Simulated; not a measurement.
# How long does r²SCAN take for C2H2SiSn?

C2H2SiSn (SMILES C=C=[Si]=[Sn]) has 6 atoms, and is taken here as neutral and with spin multiplicity 1. A run at the r²SCAN-D4/def2-SVP level (82 basis functions) finished in 1.3 s, on 2 threads of an Arm Neoverse V1.

Neighbour distances: Sn–Si 2.37 Å, Si–C 1.75 Å, C–C 1.31 Å, C–H 1.09 Å. Single points, computed with an electronic-structure code. Each one ran with 2 threads of an Arm Neoverse V1.
- r²SCAN-D4 (def2-SVP, 82 functions; no search from other starts; core potential): 1.3 s; energy −580.94565 hartree
- HF (STO-3G, 48 functions): 0.89 s; energy −6324.60882 hartree

No cost ratio is given, since the runs differ in settings.

The r²SCAN-D4/def2-SVP run was launched with `dft run input.yaml --threads 2 --pin off --max-ram 4350MiB --events-out events.jsonl --progress --plain --runs-dir runs`.

Times are wall-clock times, each measured once on a host shared with other jobs, which makes it rough. The program was a development build of December 2026, and later builds may differ in speed. Unless noted, its times include a search for a lower state from other starts. The results hold for the settings shown, and need not be converged.
